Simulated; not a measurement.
Timings for Sn2NH7: r²SCAN, CCSD(T) and more

Sn2NH7 (SMILES [NH3+][SnH-][SnH3]) has 10 atoms, and is taken here as neutral and with spin multiplicity 1. A run at the CCSD(T)/def2-SVP level (101 basis functions) took 11 s, on 2 threads of an Arm Neoverse V2. Every run below took under a minute.

Neighbour distances: Sn–Sn 2.88 Å, Sn–N 2.41 Å, Sn–H 1.72 to 1.79 Å, N–H 1.02 Å. Single points, run with an electronic-structure code. Settings: core potential. Hardware for each run: 2 threads of an Arm Neoverse V2.

Method   Basis                       Energy (hartree)  Correlation energy (hartree)  HOMO–LUMO gap (eV)  Dipole (D)  Wall time  Notes
PBE0     def2-TZVPD (212 functions)  −487.52736        –                             4.40                4.57        6.6 s      also forces
MP2      def2-TZVPP (229 functions)  −486.14200        −0.89709                      –                   –           5.1 s      9 frozen orbitals
CCSD(T)  def2-SVP (101 functions)    −485.64007        −0.47877                      –                   –           11 s       9 frozen orbitals

No ratio to PBE0/def2-TZVPD is drawn for MP2/def2-TZVPP or CCSD(T)/def2-SVP, since the runs differ in settings.

Another geometry was used too. Neighbour distances: Sn–Sn 2.83 Å, Sn–N 2.43 Å, Sn–H 1.68 to 1.79 Å, N–H 1.01 Å. Single point, run with an electronic-structure code. Settings: def2-SVP (101 functions); no search from other starts; core potential. r²SCAN-D4 took 1.6 s on 2 threads of an Arm Neoverse V2. Result: energy −487.62148 hartree.

The CCSD(T)/def2-SVP run was launched with:
    dft run input.yaml --threads 2 --pin off --max-ram 4350MiB --events-out events.jsonl --progress --plain --runs-dir runs

Each time is the wall time of a single run on a host shared with other jobs, which makes it rough. The program was a development build of December 2026, and later builds may differ in speed. Unless noted, its times include a search for a lower state from other starts. Results belong to these settings; their convergence is not shown here.
